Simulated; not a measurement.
# How long does r²SCAN take for SiH3Se3Cl?

SiH3Se3Cl (SMILES Cl[Se][SiH2][Se][SeH]) has 8 atoms, and is taken here as neutral and with spin multiplicity 1. A run at the r²SCAN-D4/def2-SVP level (147 basis functions) finished in 2.8 s, on 2 threads of an Intel Xeon Platinum 8488C (Sapphire Rapids). Every run below took under ten seconds.

Neighbour distances include: Se–Se 2.30 Å, Se–Cl 2.14 Å, Si–Se 2.29 to 2.30 Å, Se–H 1.46 Å. Single points, run with an electronic-structure code. Hardware for each run: 2 threads of an Intel Xeon Platinum 8488C (Sapphire Rapids).
- r²SCAN-D4 (def2-SVP, 147 functions; no search from other starts): 2.8 s; energy −7955.03003 hartree, HOMO–LUMO gap 2.77 eV
- HF (STO-3G, 75 functions): 0.68 s; energy −7862.68864 hartree

No ratio is drawn from the two times, since the runs differ in settings.

The r²SCAN-D4/def2-SVP run was launched with `dft run input.yaml --threads 2 --pin off --max-ram 6090MiB --events-out events.jsonl --progress --plain --runs-dir runs`.

Times are wall-clock times, each measured once on a shared host, where other jobs can slow it. The program was a development build of December 2026, and later builds may differ in speed. Unless noted, its times include a search for a lower state from other starts. Results belong to these settings; their convergence is not shown here.
